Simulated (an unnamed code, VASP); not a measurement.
# What PBE and r²SCAN cost for Cs2AuAgBr6

The system is a crystal of composition Cs2AuAgBr6. A run at the r²SCAN level (10 atoms, 6×6×6 k mesh) took 15 min in VASP, with 1 MPI rank on an Intel Xeon.

Cell: 10 atoms, space group Fm-3m, edges of 7.763 Å, angles of 60°, 33.09 Å³ per atom. Single points with forces, stress, Bader charges and fields on a grid, computed with the unnamed code. Settings: plane waves to 420 eV with PAW; a 4×4×4 k mesh; no spin polarisation. Each run used 2 threads of an Intel Xeon at 2.7 GHz.
- PBE: no gap, pressure −0.2 GPa, largest force 0.002 eV/Å
- PBEsol: no gap, pressure −2.4 GPa, largest force 0.039 eV/Å

Another cell: 10 atoms, space group Fm-3m, edges of 7.379 Å, angles of 60°, 28.41 Å³ per atom. Single point with forces and stress, run with VASP 6.6.1. Settings: plane waves to 550 eV with PAW (Ag, Au, Br, Cs_sv); a 6×6×6 k mesh; no spin polarisation. r²SCAN took 15 min with 1 MPI rank on an Intel Xeon. Result: no gap, pressure 5.0 GPa.

The time of r²SCAN includes a first step with PBE, which took 4.7 min.

Each step of the r²SCAN run was launched with `mpirun -np 1 vasp_std > vasp.out`.

Each time is the wall time of a single run on a shared host, where other jobs can slow it. The results hold for the settings shown, and need not be converged.
